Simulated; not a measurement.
# What PBE and CCSD(T) cost for C3H6AlFO

C3H6AlFO (SMILES COC(F)=[CH][AlH2]) has 12 atoms, and is taken here as neutral and with spin multiplicity 1. A run at the CCSD(T)/def2-TZVPP level (281 basis functions) took 8.5 min, on 4 threads of an Arm Neoverse N1. Every run below took under ten minutes.

Neighbour distances include: Al–C 1.91 Å, C–F 1.34 Å, C–O 1.32 to 1.42 Å, C–C 1.33 Å. Single points, computed with an electronic-structure code. Hardware for each run: 4 threads of an Arm Neoverse N1.

| Method | Basis | Energy (hartree) | Correlation energy (hartree) | HOMO–LUMO gap (eV) | Dipole (D) | Wall time | Notes |
| --- | --- | --- | --- | --- | --- | --- | --- |
| PBE-D4 | def2-TZVPP (281 functions) | −535.04849 | – | 3.75 | 3.16 | 4.8 s | also forces |
| r²SCAN-D4 | def2-TZVPP (281 functions) | −535.33674 | – | 4.24 | 3.16 | 9.5 s | also forces |
| PBE0-D4 | def2-TZVPP (281 functions) | −535.08166 | – | 5.64 | – | 6.0 s |  |
| ωB97M-V | def2-TZVPP (281 functions) | −535.38974 | – | 9.46 | 2.89 | 23 s | also forces |
| ωB97X-V | def2-TZVPP (281 functions) | −535.37743 | – | 9.78 | – | 16 s |  |
| B2PLYP | def2-TZVPP (281 functions) | −535.18360 | – | – | – | 11 s | 10 frozen orbitals |
| MP2 | def2-QZVPP (535 functions) | −534.55365 | −1.12856 | – | – | 47 s | 10 frozen orbitals |
| CCSD(T) | def2-TZVPP (281 functions) | −534.53387 | −1.12884 | – | – | 8.5 min | 10 frozen orbitals |

With matching settings and hardware, r²SCAN-D4/def2-TZVPP took about 2.0 times as long as PBE-D4/def2-TZVPP, and ωB97M-V/def2-TZVPP about 4.7 times. No ratio to PBE-D4/def2-TZVPP is drawn for the other higher levels, since the runs differ in settings.

The CCSD(T)/def2-TZVPP run was launched with `dft run in.yaml --threads 4 --pin off --events-out ev --progress --plain --max-ram 10444MiB`.

Times are wall-clock times, each measured once on a host shared with other jobs, which makes it rough. The program was a development build of December 2026, and later builds may differ in speed. Unless noted, its times include a search for a lower state from other starts. Results belong to these settings; their convergence is not shown here.
